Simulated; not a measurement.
# Timings for Pt2PdAs2: PBEsol and r²SCAN

The system is a crystal of composition Pt2PdAs2. A relaxation of cell and atoms at the r²SCAN+rVV10 level (5 atoms, 10×10×10 k mesh) finished in 93 s, on 2 threads of an Intel Xeon 6975P-C (Granite Rapids). Every run below took under five minutes.

Starting cell: 5 atoms, space group I4/mmm, edges of 7.425 Å, angles of 153.8°, 153.8° and 37.4°, 15.96 Å³ per atom. Relaxation of cell and atoms, run with an electronic-structure code. Settings: plane waves to 500 eV with PAW; a 10×10×10 k mesh; no spin polarisation. r²SCAN+rVV10 took 93 s on 2 threads of an Intel Xeon 6975P-C (Granite Rapids). Result: relaxed volume 16.22 Å³/atom, no gap.

Starting cell: 5 atoms, space group I4/mmm, edges of 6.696 Å, angles of 147.2°, 147.2° and 47.1°, 17.56 Å³ per atom. Relaxation of cell and atoms, run with an electronic-structure code. Settings: plane waves to 420 eV with PAW; an 8×8×8 k mesh; no spin polarisation. PBEsol took 65 s on 2 threads of an Intel Xeon 6975P-C (Granite Rapids). Result: relaxed volume 15.96 Å³/atom, no gap.

The r²SCAN+rVV10 run was launched with `dft run input.yaml --threads 2 --pin off --max-ram 2211MiB --backend cpu --events-out ev --progress --plain --runs-dir out`.

Times are wall-clock times, each measured once on a shared host, where other jobs can slow it. The program was a development build of December 2026, and later builds may differ in speed. The results hold for the settings shown, and need not be converged.
